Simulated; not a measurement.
# SnGeSiH4: results and run times by method

SnGeSiH4 (SMILES [SiH]#[Sn][GeH3]) has 7 atoms, and is taken here as neutral and with spin multiplicity 1. A run at the r²SCAN-D4/def2-SVP level (96 basis functions) finished in 1.8 s, on 2 threads of an Intel Xeon Platinum 8259CL (Cascade Lake).

Neighbour distances: Sn–Ge 2.65 Å, Sn–Si 2.37 Å, Ge–H 1.51 Å, Si–H 1.47 Å. Single points, computed with an electronic-structure code. Each one ran with 2 threads of an Intel Xeon Platinum 8259CL (Cascade Lake).

| Method | Basis | Energy (hartree) | HOMO–LUMO gap (eV) | Wall time | Notes |
| --- | --- | --- | --- | --- | --- |
| r²SCAN-D4 | def2-SVP (96 functions) | −2582.81463 | 1.30 | 1.8 s | no search from other starts; core potential |
| HF | STO-3G (58 functions) | −8302.85470 | – | 1.0 s |  |

No cost ratio is given, since the runs differ in settings.

The r²SCAN-D4/def2-SVP run was launched with `dft run input.yaml --threads 2 --pin off --max-ram 4350MiB --events-out events.jsonl --progress --plain --runs-dir runs`.

Each time is the wall time of a single run on a shared host, where other jobs can slow it. The program was a development build of December 2026, and later builds may differ in speed. Unless noted, its times include a search for a lower state from other starts. Results belong to these settings; their convergence is not shown here.
